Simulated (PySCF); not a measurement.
# Timings for C5H4S: KT2 and PBE0

C5H4S (SMILES C#CC=CC=S) has 10 atoms, and is taken here as neutral and with spin multiplicity 1. An NMR calculation at the PBE0/pcSseg-1 level (129 basis functions) took 14 s in PySCF, on 1 thread of an Arm Neoverse V1. Every run below took under a minute.

Neighbour distances: C–S 1.63 Å, C–C 1.20 to 1.42 Å, C–H 1.05 to 1.09 Å. NMR calculations with field gradients and a triplet excitation, run with PySCF 2.14.0 (with in-house routines). Settings: pcSseg-1 (129 functions); density fitting. Each run used 1 thread of an Arm Neoverse V1.
- KT2: 16 s; mean C shielding 46.7 ppm, mean H shielding 24.48 ppm, HOMO–LUMO gap 1.50 eV
- PBE0 (also fields on a grid): 14 s; mean C shielding 37.7 ppm, mean H shielding 24.45 ppm, HOMO–LUMO gap 3.40 eV

No ratio is drawn from the two times, since the runs differ in settings.

Each time is the wall time of a single run on a shared host, where other jobs can slow it. The results hold for the settings shown, and need not be converged.
